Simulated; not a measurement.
# The cost of calculations on C2H3CdN

C2H3CdN has 7 atoms, and is taken here as neutral and with spin multiplicity 1. A run at the CCSD(T)/def2-TZVPP level (191 basis functions) needed 86 s, on 4 threads of an Arm Neoverse V2, building on an earlier run. Every run below took under five minutes.

Neighbour distances: Cd–C 2.08 to 2.10 Å, C–N 1.18 Å, C–H 1.11 Å. Single points, computed with an electronic-structure code. Settings: no search from other starts; core potential; started from an earlier run. Each run used 4 threads of an Arm Neoverse V2.

| Method | Basis | Energy (hartree) | Correlation energy (hartree) | HOMO–LUMO gap (eV) | Dipole (D) | Wall time | Notes |
| --- | --- | --- | --- | --- | --- | --- | --- |
| LDA | def2-TZVP (151 functions) | −299.09308 | – | 5.39 | – | 0.55 s |  |
| PBE-D4 | def2-TZVP (151 functions) | −300.40477 | – | 5.40 | – | 0.95 s |  |
| B97M-V | def2-TZVP (151 functions) | −300.54865 | – | 5.68 | – | 4.4 s |  |
| r²SCAN-D4 | def2-TZVP (151 functions) | −300.54333 | – | 5.90 | 4.84 | 2.5 s | also forces |
| HF | def2-TZVP (151 functions) | −298.82910 | – | 12.28 | – | 0.90 s |  |
| CAM-B3LYP-D4 | def2-TZVP (151 functions) | −300.46854 | – | 9.48 | – | 1.4 s |  |
| LC-ωPBE | def2-TZVP (151 functions) | −300.48819 | – | 11.93 | – | 1.2 s |  |
| PBE0-D4 | def2-TZVP (151 functions) | −300.39750 | – | 7.34 | – | 1.3 s |  |
| MP2 | def2-TZVP (151 functions) | −299.85743 | −1.02832 | – | – | 1.0 s | 3 frozen orbitals |
| RPA@PBE | def2-TZVP (151 functions) | −300.25879 | −1.47844 | – | – | 2.3 s | 3 frozen orbitals |
| CCSD(T) | def2-TZVPP (191 functions) | −300.09601 | −1.26498 | – | – | 86 s | 3 frozen orbitals |

No ratio to PBE-D4/def2-TZVP is drawn for the higher levels, because of different settings or a start from an earlier run.

The CCSD(T)/def2-TZVPP run was launched with `dft run in.yaml --threads 4 --pin off --events-out ev --progress --plain --max-ram 3916MiB`.

Times are wall-clock times, each measured once on a host shared with other jobs, which makes it rough. The program was a development build of December 2026, and later builds may differ in speed. The results hold for the settings shown, and need not be converged.
